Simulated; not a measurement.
# SnPHF2: results and run times by method

SnPHF2 (SMILES F[P](F)#[SnH]) has 5 atoms, and is taken here as neutral and with spin multiplicity 1. A run at the r²SCAN-D4/def2-SVP level (77 basis functions) finished in 1.1 s, on 1 thread of an Intel Xeon 6975P-C (Granite Rapids). Every run below took under ten seconds.

Neighbour distances: Sn–P 2.63 Å, P–F 1.64 to 1.65 Å, Sn–H 1.81 Å. Single points, computed with an electronic-structure code. Each run used 1 thread of an Intel Xeon 6975P-C (Granite Rapids).

| Method | Basis | Energy (hartree) | HOMO–LUMO gap (eV) | Wall time | Notes |
| --- | --- | --- | --- | --- | --- |
| r²SCAN-D4 | def2-SVP (77 functions) | −755.65044 | 1.13 | 1.1 s | no search from other starts; core potential |
| HF | STO-3G (47 functions) | −6496.80801 | – | 0.40 s |  |

No cost ratio is given, since the runs differ in settings.

The r²SCAN-D4/def2-SVP run was launched with `dft run input.yaml --threads 1 --pin off --max-ram 2610MiB --events-out events.jsonl --progress --plain --runs-dir runs`.

Times are wall-clock times, each measured once on a host shared with other jobs, which makes it rough. The program was a development build of December 2026, and later builds may differ in speed. Unless noted, its times include a search for a lower state from other starts. The results hold for the settings shown, and need not be converged.
